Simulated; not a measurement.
# The cost of calculations on C2H2FS

C2H2FS (SMILES FC#C[SH2+]) has 6 atoms, and is taken here with a charge of +1 and with spin multiplicity 1. A run at the r²SCAN-D4/def2-SVP level (70 basis functions) took 2.7 s, on 1 thread of an AMD EPYC (Zen 3).

Neighbour distances: C–S 1.71 Å, C–F 1.25 Å, C–C 1.20 Å, S–H 1.36 Å. Single points, computed with an electronic-structure code. Hardware for each run: 1 thread of an AMD EPYC (Zen 3).
- r²SCAN-D4 (def2-SVP, 70 functions; no search from other starts): 2.7 s; energy −574.63574 hartree
- HF (STO-3G, 26 functions): 0.35 s; energy −566.82644 hartree

No cost ratio is given, since the runs differ in settings.

The r²SCAN-D4/def2-SVP run was launched with `dft run input.yaml --threads 1 --pin off --max-ram 2610MiB --events-out events.jsonl --progress --plain --runs-dir runs`.

Times are wall-clock times, each measured once on a shared host, where other jobs can slow it. The program was a development build of December 2026, and later builds may differ in speed. Unless noted, its times include a search for a lower state from other starts. Results belong to these settings; their convergence is not shown here.
